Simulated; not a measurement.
Sc2Te3: results and run times by method

The system is a crystal of composition Sc2Te3. A relaxation of cell and atoms at the r²SCAN+rVV10 level (5 atoms, 8×8×8 k mesh) took 6.2 min, on 2 threads of an AMD EPYC (Zen 3). Every run below took under ten minutes.

Starting cell: 5 atoms, space group Immm, edges of 7.120 Å, angles of 147.1°, 132.2° and 59.2°, 28.78 Å³ per atom. Relaxation of cell and atoms, run with an electronic-structure code. Settings: plane waves to 500 eV with PAW; an 8×8×8 k mesh; no spin polarisation. r²SCAN+rVV10 took 6.2 min on 2 threads of an AMD EPYC (Zen 3). Result: relaxed volume 29.96 Å³/atom, gap 0.24 eV.

Starting cell: 5 atoms, space group Immm, edges of 7.324 Å, angles of 147.4°, 132.9° and 58.5°, 30.79 Å³ per atom. Relaxation of cell and atoms, run with an electronic-structure code. Further output: fields on a grid. Settings: plane waves to 420 eV with PAW; a 10×10×10 k mesh; no spin polarisation. PBE took 6.2 min on 1 thread of an Intel Xeon at 2.7 GHz. Result: relaxed volume 30.75 Å³/atom, gap 0.03 eV.

The r²SCAN+rVV10 run was launched with:
    dft run input.yaml --threads 2 --pin off --max-ram 2211MiB --backend cpu --events-out ev --progress --plain --runs-dir out

Times are wall-clock times, each measured once on a host shared with other jobs, which makes it rough. The program was a development build of December 2026, and later builds may differ in speed. Gaps are read on the k mesh, which can miss the band edges. The results hold for the settings shown, and need not be converged.
